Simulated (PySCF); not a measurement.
# Timings for C2O4Tl: M06-L and CAM-B3LYP

C2O4Tl has 7 atoms, and is taken here with a charge of +1 and with spin multiplicity 1. A run at the CAM-B3LYP level (110 basis functions) took 6.8 s in PySCF, on 2 threads of an Arm Neoverse V1, building on an earlier run. Every run below took under ten seconds.

Neighbour distances: C–O 1.15 to 1.17 Å. No bond of normal length joins Tl, CO2 and CO2, which come within 2.78 Å. Single points with forces, computed with PySCF 2.14.0. Settings: Tl def2-SVP with ECP60, O def2-SVP, C def2-SVP (110 functions); density fitting; started from an earlier run. Each run used 2 threads of an Arm Neoverse V1.

| Method | Energy (hartree) | HOMO–LUMO gap (eV) | Wall time |
| --- | --- | --- | --- |
| M06-L | −549.31269 | 6.73 | 7.1 s |
| CAM-B3LYP | −549.04119 | 10.37 | 6.8 s |

No ratio is drawn from the two times, because of a start from an earlier run.

The CAM-B3LYP run was launched with `OMP_NUM_THREADS=2 python run.py`.

Times are wall-clock times, each measured once on a host shared with other jobs, which makes it rough. Results belong to these settings; their convergence is not shown here.
